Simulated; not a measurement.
# How long does r²SCAN take for TaAl?

The system is a crystal of composition TaAl. A run at the r²SCAN level (4 atoms, 12×12×8 k mesh) took 22 s, on 1 thread of an Intel Xeon Platinum 8488C (Sapphire Rapids).

Cell: 4 atoms, space group Cmcm, edges of 5.460, 5.460 and 4.392 Å, angles of 90°, 90° and 149.1°, 16.80 Å³ per atom. Single points with forces and stress, run with an electronic-structure code. Settings: a 12×12×8 k mesh; no spin polarisation. Each one ran with 1 thread of an Intel Xeon Platinum 8488C (Sapphire Rapids).
- PBE (plane waves to 420 eV with PAW; also bands on a path, DOS, Bader charges, populations and fields on a grid): 82 s; no gap, pressure 0.0 GPa, largest force 0.003 eV/Å
- r²SCAN (plane waves to 500 eV with PAW): 22 s; no gap, pressure −2.6 GPa, largest force 0.027 eV/Å

No cost ratio is given, since the runs differ in settings.

The r²SCAN run was launched with `dft run input.yaml --threads 1 --pin off --max-ram 2560MiB --backend cpu --events-out ev --progress --plain --runs-dir out`.

Each time is the wall time of a single run on a shared host, where other jobs can slow it. The times of the program are those of a development build of December 2026. The results hold for the settings shown, and need not be converged.
